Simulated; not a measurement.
# What PBE and PBE0 cost for C6H16GeO

C6H16GeO has 24 atoms, and is taken here with a charge of +1 and with spin multiplicity 2. A run at the PBE0-D4/def2-TZVP level (361 basis functions) needed 12 s, on one NVIDIA H100 GPU and 2 threads of an AMD EPYC 7R13 (Zen 3). Every run below took under a minute.

Neighbour distances include: Ge–O 1.82 Å, Ge–C 1.96 to 1.97 Å, C–O 1.42 Å, C–C 1.53 Å. Single points, run with an electronic-structure code. Settings: def2-TZVP (361 functions); unrestricted; no search from other starts. Hardware for each run: one NVIDIA H100 GPU and 2 threads of an AMD EPYC 7R13 (Zen 3).

| Method | Energy (hartree) | Wall time | Notes |
| --- | --- | --- | --- |
| PBE-D4 | −2389.62558 | 6.0 s | started from an earlier run |
| CAM-B3LYP-D4 | −2390.29675 | 17 s | started from an earlier run |
| PBE0-D4 | −2389.71178 | 12 s |  |

No ratio to PBE-D4 is drawn for CAM-B3LYP-D4 or PBE0-D4, because of different settings or a start from an earlier run.

The PBE0-D4 run was launched with `dft run in.yaml --threads 2 --pin off --events-out ev --progress --plain --max-ram 31744MiB --backend cuda --devices 0, --max-vram 18GiB`.

Each time is the wall time of a single run on a host shared with other jobs, which makes it rough. Other jobs may have used the GPU too. The times of the program are those of a development build of December 2026. Results belong to these settings; their convergence is not shown here.
